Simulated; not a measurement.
# What BLYP and PBE-QIDH cost for C10H10Cl2Hf

C10H10Cl2Hf has 23 atoms, and is taken here with a charge of +1 and with spin multiplicity 2. A run at the PBE-QIDH/ANO-RCC-VTZP level (612 basis functions) needed 66 s, on one NVIDIA H100 GPU and 11 threads of an AMD EPYC 7R13 (Zen 3). Every run below took under five minutes.

Neighbour distances: Hf–Cl 2.41 Å, Hf–C 2.50 to 2.54 Å, C–C 1.40 to 1.42 Å, C–H 1.08 Å. Single point with forces, computed with an electronic-structure code. Settings: def2-SVP (258 functions); restricted open-shell; core potential. BLYP took 25 s on 11 threads of an AMD EPYC 7R13 (Zen 3). Result: energy −1354.60290 hartree.

Another geometry was used too. Neighbour distances: Hf–Cl 2.42 Å, Hf–C 2.40 to 2.56 Å, C–C 1.34 to 1.47 Å, C–H 1.02 to 1.16 Å. The geometry need not be a minimum. Single point with forces, computed with an electronic-structure code. Settings: ANO-RCC-VTZP (612 functions); unrestricted. PBE-QIDH (43 frozen orbitals) took 66 s on one NVIDIA H100 GPU and 11 threads of an AMD EPYC 7R13 (Zen 3). Result: energy −16388.10763 hartree.

The PBE-QIDH/ANO-RCC-VTZP run was launched with `dft run in.yaml --threads 11 --pin off --events-out ev --progress --plain --max-ram 174080MiB --backend cuda --devices 0, --max-vram 75GiB`.

Each time is the wall time of a single run on a shared host, where other jobs can slow it. The program was a development build of December 2026, and later builds may differ in speed. Unless noted, its times include a search for a lower state from other starts. Results belong to these settings; their convergence is not shown here.
